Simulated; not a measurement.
# What HF and r²SCAN cost for InSi2HCl2

InSi2HCl2 (SMILES Cl[SiH]=[Si-][In+][Cl]) has 6 atoms, and is taken here as neutral and with spin multiplicity 1. A run at the r²SCAN-D4/def2-SVP level (103 basis functions) finished in 8.7 s, on 1 thread of an AMD EPYC (Zen 3).

Neighbour distances include: In–Cl 2.41 Å, In–Si 2.98 Å, Si–Cl 2.09 Å, Si–Si 2.22 Å. Single points, run with an electronic-structure code. Hardware for each run: 1 thread of an AMD EPYC (Zen 3).

| Method | Basis | Energy (hartree) | HOMO–LUMO gap (eV) | Wall time | Notes |
| --- | --- | --- | --- | --- | --- |
| r²SCAN-D4 | def2-SVP (103 functions) | −1689.64211 | 0.66 | 8.7 s | no search from other starts; core potential |
| HF | STO-3G (64 functions) | −7163.79307 | – | 7.5 s |  |

No cost ratio is given, since the runs differ in settings.

The r²SCAN-D4/def2-SVP run was launched with `dft run input.yaml --threads 1 --pin off --max-ram 2610MiB --events-out events.jsonl --progress --plain --runs-dir runs`.

Times are wall-clock times, each measured once on a shared host, where other jobs can slow it. The program was a development build of December 2026, and later builds may differ in speed. Unless noted, its times include a search for a lower state from other starts. Results belong to these settings; their convergence is not shown here.
